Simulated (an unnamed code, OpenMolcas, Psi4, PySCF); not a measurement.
# BH3F at 17 levels of theory: results, times and hardware

BH3F (SMILES [BH3-]F) has 5 atoms, and is taken here with a charge of −1 and with spin multiplicity 1.

Neighbour distances: B–F 1.45 Å, B–H 1.23 Å. Single points, run with the unnamed code. Settings: STO-3G (13 functions). Each run used 1 thread of an AMD EPYC 7R43 (Zen 3).

| Method | Energy (hartree) | Correlation energy (hartree) | Wall time | Notes |
| --- | --- | --- | --- | --- |
| PBE | −124.49119 | – | 0.65 s |  |
| SVWN5 | −123.65548 | – | 0.41 s |  |
| r²SCAN | −124.60087 | – | 1.3 s |  |
| HF | −124.04574 | – | 0.10 s |  |
| B3LYP | −124.65108 | – | 0.63 s |  |
| PBE0 | −124.52729 | – | 0.63 s |  |
| ωB97M-V | −124.63048 | – | 6.6 s |  |
| B2PLYP | −124.47052 | – | 0.73 s | 2 frozen orbitals |
| MP2 | −124.10003 | −0.05430 | 0.10 s | 2 frozen orbitals |
| RPA@PBE | −124.16555 | −0.13182 | 0.81 s | 2 frozen orbitals |
| CCSD(T) | −124.12162 | −0.07588 | 0.14 s | 2 frozen orbitals |
| CCSDT | −124.12185 | −0.07612 | 0.20 s | 2 frozen orbitals |
| CCSDT(Q) | −124.12183 | −0.07610 | 0.22 s | 2 frozen orbitals |
| CCSDTQ | −124.12182 | −0.07608 | 3.3 s | 2 frozen orbitals |
| full CI | −124.12182 | – | 2.0 s | 2 frozen orbitals |

At the same numerical settings on the same kind of machine, ωB97M-V took about 5.1 times as long as r²SCAN, and full CI about 1.5 times. No ratio to r²SCAN is drawn for the other higher levels, because of different settings or a very short run. CCSDTQ lies 0.20 millihartree below CCSD(T).

The geometry is the same as above. Single points, run with PySCF 2.14.0. Settings: STO-6G (13 functions). Each one ran with 1 thread of an Arm Neoverse V1.

| Method | Energy (hartree) | Correlation energy (hartree) | HOMO–LUMO gap (eV) | Notes |
| --- | --- | --- | --- | --- |
| PBE | −125.68991 | – | 11.82 |  |
| r²SCAN | −125.80415 | – | 13.10 |  |
| B3LYP | −125.85246 | – | 15.00 |  |
| B2PLYP | −125.66795 | – | – | 2 frozen orbitals |
| MP2 | −125.29026 | −0.05442 | – | 2 frozen orbitals |
| CISD | −125.30902 | −0.07318 | – | 2 frozen orbitals |
| CCSD(T) | −125.31196 | −0.07612 | – | 2 frozen orbitals |
| CCSDT | −125.31220 | −0.07636 | – | 2 frozen orbitals |

No ratio to PBE is drawn for the higher levels, because of a very short run. The highest filled level lies above zero in at least one run, where the extra charge is then held only by the finite basis. CCSDT lies 0.24 millihartree below CCSD(T).

The geometry is the same as above. Single points, run with Psi4 1.11.

| Method | Basis | Energy (hartree) | Correlation energy (hartree) | HOMO–LUMO gap (eV) | Hardware | Notes |
| --- | --- | --- | --- | --- | --- | --- |
| PBE | def2-TZVPP (104 functions) | −126.45998 | – | 6.35 | 1 thread, Intel Xeon Platinum 8488C (Sapphire Rapids) |  |
| HF | def2-TZVPP (104 functions) | −125.95339 | – | 13.93 | 1 thread, Intel Xeon 6975P-C (Granite Rapids) |  |
| PBE0 | def2-SVP (43 functions) | −126.30711 | – | 10.11 | 1 thread, Intel Xeon 6975P-C (Granite Rapids) |  |
| B2PLYP | def2-TZVPP (104 functions) | −126.52455 | – | – | 1 thread, Intel Xeon Platinum 8488C (Sapphire Rapids) | 2 frozen orbitals; density fitting for correlation |
| MP2 | def2-TZVPP (104 functions) | −126.35531 | −0.40191 | – | 1 thread, Intel Xeon 6975P-C (Granite Rapids) | 2 frozen orbitals |
| CCSD | def2-TZVPP (104 functions) | −126.37395 | −0.42056 | – | 1 thread, Intel Xeon 6975P-C (Granite Rapids) | 2 frozen orbitals |

The highest filled level lies above zero in at least one run, where the extra charge is then held only by the finite basis. MP2/def2-TZVPP gives 96 % of the correlation energy of CCSD/def2-TZVPP.

The geometry is the same as above. Single points, computed with OpenMolcas 26.06. Settings: STO-3G (13 functions). Each run used 1 thread of an Arm Neoverse V1.

| Method | Energy (hartree) | Correlation energy (hartree) | HOMO–LUMO gap (eV) | Notes |
| --- | --- | --- | --- | --- |
| PBE | −124.49119 | – | 11.92 |  |
| r²SCAN | −124.60086 | – | 13.20 |  |
| HF | −124.04574 | – | 27.45 |  |
| PBE0 | −124.52729 | – | 15.85 |  |
| B2PLYP | −124.47052 | – | – | 2 frozen orbitals |
| MP2 | −124.10003 | −0.05430 | – | 2 frozen orbitals |
| CISD | −124.11870 | −0.07296 | – | 2 frozen orbitals |

The highest filled level lies above zero in at least one run, where the extra charge is then held only by the finite basis.

The CCSD/def2-TZVPP run was launched with `python bfh3.py`.

Each time is the wall time of a single run on a host shared with other jobs, which makes it rough. The unnamed code was a development build of December 2026, and later builds may differ in speed. Unless noted, its times include a search for a lower state from other starts. The results hold for the settings shown, and need not be converged.
